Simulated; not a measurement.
# Timings for C4H7F3O: HF and r²SCAN

C4H7F3O (SMILES CC(CF)OC(F)F) has 15 atoms, and is taken here as neutral and with spin multiplicity 1. A run at the r²SCAN-D4/def2-SVP level (147 basis functions) finished in 2.1 s, on 4 threads of an Arm Neoverse V1.

Neighbour distances: C–F 1.34 to 1.37 Å, C–O 1.34 to 1.43 Å, C–C 1.52 to 1.54 Å, C–H 1.09 to 1.11 Å. Single points, computed with an electronic-structure code. Hardware for each run: 4 threads of an Arm Neoverse V1.

| Method | Basis | Energy (hartree) | Wall time | Notes |
| --- | --- | --- | --- | --- |
| r²SCAN-D4 | def2-SVP (147 functions) | −530.72651 | 2.1 s | no search from other starts |
| HF | STO-3G (47 functions) | −521.65898 | 0.20 s |  |

No cost ratio is given, since the runs differ in settings.

The r²SCAN-D4/def2-SVP run was launched with `dft run input.yaml --threads 4 --pin off --max-ram 7830MiB --events-out events.jsonl --progress --plain --runs-dir runs`.

Each time is the wall time of a single run on a shared host, where other jobs can slow it. The program was a development build of December 2026, and later builds may differ in speed. Unless noted, its times include a search for a lower state from other starts. The results hold for the settings shown, and need not be converged.
